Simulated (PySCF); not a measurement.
# Timings for C3H7BN2O2Si: KT3 and PBE0

C3H7BN2O2Si (SMILES OB(O)c1cncn1[SiH3]) has 16 atoms, and is taken here as neutral and with spin multiplicity 1. An NMR calculation at the PBE0/pcSseg-1 level (195 basis functions) needed 37 s in PySCF, on 1 thread of an Arm Neoverse V1.

Neighbour distances include: Si–N 1.79 Å, B–O 1.36 to 1.37 Å, C–N 1.31 to 1.39 Å, C–C 1.38 Å. NMR calculations, computed with PySCF 2.14.0 (with in-house routines). Settings: pcSseg-1 (195 functions); density fitting. Hardware for each run: 1 thread of an Arm Neoverse V1.

| Method | Mean C shielding (ppm) | Mean H shielding (ppm) | HOMO–LUMO gap (eV) | Wall time | Notes |
| --- | --- | --- | --- | --- | --- |
| KT3 | 51.2 | 25.99 | 4.50 | 42 s |  |
| PBE0 | 41.0 | 25.75 | 6.40 | 37 s | also field gradients and fields on a grid |

No cost ratio is given, since the runs differ in settings.

Times are wall-clock times, each measured once on a shared host, where other jobs can slow it. Results belong to these settings; their convergence is not shown here.
